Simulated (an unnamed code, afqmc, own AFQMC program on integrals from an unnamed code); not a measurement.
# ZrS: results and run times by method

ZrS has 2 atoms, and is taken here with a charge of +1 and with spin multiplicity 2. A run at the CCSDT(Q)/def2-TZVPP level (98 basis functions) finished in 48 s in the unnamed code, on one NVIDIA H100 GPU and 2 threads of an AMD EPYC 7R13 (Zen 3).

Neighbour distances: Zr–S 2.14 Å. Single points, computed with the unnamed code. Settings: core potential.

| Method | Basis | Energy (hartree) | Correlation energy (hartree) | Wall time | Hardware | Notes |
| --- | --- | --- | --- | --- | --- | --- |
| PBE | def2-TZVPP (98 functions) | −444.81264 | – | 14 s | 1 × NVIDIA H100 + 2 threads, AMD EPYC 7R13 (Zen 3) | unrestricted |
| B97M-V | def2-TZVPP (98 functions) | −444.87428 | – | 13 s | 1 × NVIDIA H100 + 2 threads, AMD EPYC 7R13 (Zen 3) | unrestricted |
| r²SCAN | def2-TZVPP (98 functions) | −444.96307 | – | 37 s | 1 thread, AMD EPYC 7R13 (Zen 3) | unrestricted |
| HF | def2-TZVPP (98 functions) | −443.82915 | – | 10 s | 1 thread, AMD EPYC 7R13 (Zen 3) | unrestricted |
| B3LYP | def2-TZVPP (98 functions) | −444.99802 | – | 7.5 s | 1 × NVIDIA H100 + 2 threads, AMD EPYC 7R13 (Zen 3) | unrestricted |
| PBE0 | def2-TZVPP (98 functions) | −444.81700 | – | 8.0 s | 1 thread, AMD EPYC 7R13 (Zen 3) | unrestricted |
| ωB97M-V | def2-TZVPP (98 functions) | −444.85911 | – | 31 s | 1 thread, AMD EPYC 7R13 (Zen 3) | unrestricted |
| B2PLYP | def2-TZVPP (98 functions) | −444.69301 | – | 12 s | 1 × NVIDIA H100 + 2 threads, AMD EPYC 7R13 (Zen 3) | 9 frozen orbitals; unrestricted |
| RPA@PBE | def2-TZVPP (98 functions) | −444.21389 | −0.41815 | 14 s | 1 × NVIDIA H100 + 2 threads, AMD EPYC 7R13 (Zen 3) | 9 frozen orbitals; unrestricted |
| CCSD(T) | def2-TZVPP (98 functions) | −444.09906 | −0.26991 | 83 s | 1 × NVIDIA H100 + 2 threads, AMD EPYC 7R13 (Zen 3) | 9 frozen orbitals; unrestricted |
| CCSD(T) | def2-QZVPP (151 functions) | −444.12870 | −0.28666 | 38 s | 1 × NVIDIA H100 + 2 threads, AMD EPYC 7R13 (Zen 3) | 9 frozen orbitals; unrestricted |
| CCSDT(Q) | def2-TZVPP (98 functions) | −444.10161 | −0.27246 | 48 s | 1 × NVIDIA H100 + 2 threads, AMD EPYC 7R13 (Zen 3) | 9 frozen orbitals; unrestricted |
| CCSDTQ | def2-SVP (49 functions) | −443.89386 | −0.21803 | 74 s | 1 × NVIDIA H100 + 2 threads, AMD EPYC 7R13 (Zen 3) | 9 frozen orbitals; restricted open-shell |

No ratio to PBE/def2-TZVPP is drawn for the higher levels, because of different hardware or settings or searches for a lower state. CCSDT(Q)/def2-TZVPP lies 2.55 millihartree below CCSD(T)/def2-TZVPP. The T1 diagnostic reaches 0.049, so coupled cluster is less dependable here than usual. A busy host probably lengthened the run of CCSDTQ/def2-SVP.

The geometry is the same as above. Single points, run with afqmc (an in-house AFQMC program). Settings: unrestricted; 9 correlated electrons; integrals made beforehand.

| Method | Basis | Energy (hartree) | Hardware | Notes |
| --- | --- | --- | --- | --- |
| AFQMC/CISD | def2-SVP (49 functions) | −443.89381 | 1 thread, Arm Neoverse V2 | phaseless, with the CISD trial state; statistical error 0.93 millihartree |
| AFQMC/CISD | def2-TZVPP (98 functions) | −444.09856 | 1 × NVIDIA H100 + 2 threads, AMD EPYC 7R13 (Zen 3) | phaseless, with the CISD trial state; statistical error 0.36 millihartree |

The CCSDT(Q)/def2-TZVPP run was launched with `dft run in.yaml --threads 2 --pin off --events-out ev --progress --plain --max-ram 16896MiB --backend cuda --devices 0, --max-vram 18GiB`.

Times are wall-clock times, each measured once on a host shared with other jobs, which makes it rough. Other jobs may have used the GPU too. The times of the unnamed code are those of a development build of December 2026. Unless noted, its times include a search for a lower state from other starts. Results belong to these settings; their convergence is not shown here.
